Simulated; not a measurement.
# C2H2AlLi at 3 levels of theory: results, times and hardware

C2H2AlLi has 6 atoms, and is taken here as neutral and with spin multiplicity 1. A run at the CCSD(T)/def2-TZVPP level (151 basis functions) finished in 12 s, on 2 threads of an Arm Neoverse V1.

Neighbour distances include: Al–C 1.93 to 2.13 Å, Li–Al 2.54 Å, C–C 1.35 Å, Li–C 2.04 Å. Single points, computed with an electronic-structure code. Hardware for each run: 2 threads of an Arm Neoverse V1.
- PBE0 (def2-TZVPD, 152 functions; also forces): 2.7 s; energy −327.10683 hartree, HOMO–LUMO gap 3.92 eV, dipole 5.27 D
- CCSD(T) (def2-TZVPP, 151 functions; 7 frozen orbitals): 12 s; energy −326.70929 hartree, correlation energy −0.47501 hartree

No ratio is drawn from the two times, since the runs differ in settings.

Another geometry was used too. Neighbour distances include: Al–C 1.94 to 2.17 Å, Li–Al 2.48 Å, C–C 1.36 Å, Li–C 2.08 Å. Single point, run with an electronic-structure code. Settings: def2-SVP (65 functions); no search from other starts. r²SCAN-D4 took 1.2 s on 2 threads of an Arm Neoverse V1. Result: energy −327.07906 hartree.

The CCSD(T)/def2-TZVPP run was launched with `dft run input.yaml --threads 2 --pin off --max-ram 4350MiB --events-out events.jsonl --progress --plain --runs-dir runs`.

Times are wall-clock times, each measured once on a shared host, where other jobs can slow it. The times of the program are those of a development build of December 2026. Unless noted, its times include a search for a lower state from other starts. Results belong to these settings; their convergence is not shown here.
